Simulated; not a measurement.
Timings for Al3H11O10: PBE, PBE0 and more

Al3H11O10 has 24 atoms, and is taken here with a charge of −1 and with spin multiplicity 2. A run at the PBE0-D4/def2-SVP level (249 basis functions) finished in 16 s, on 4 threads of an Arm Neoverse V2. Every run below took under a minute.

Neighbour distances: Al–Al 2.88 Å, Al–O 1.73 to 1.96 Å, O–H 0.97 to 1.03 Å. Single points, run with an electronic-structure code. Settings: def2-SVP (249 functions); unrestricted; no search from other starts. Each run used 4 threads of an Arm Neoverse V2.

Method     Energy (hartree)  Wall time  Notes
PBE-D4     −1484.79388       11 s       started from an earlier run
revPBE-D4  −1485.60385       11 s       started from an earlier run
PBE0-D4    −1484.85718       16 s

No ratio to PBE-D4 is drawn for PBE0-D4, since the runs differ in settings. The highest filled level lies above zero in at least one run, where the extra charge is then held only by the finite basis.

The PBE0-D4 run was launched with:
    dft run in.yaml --threads 4 --pin off --events-out ev --progress --plain --max-ram 6963MiB

Each time is the wall time of a single run on a host shared with other jobs, which makes it rough. The program was a development build of December 2026, and later builds may differ in speed. The results hold for the settings shown, and need not be converged.
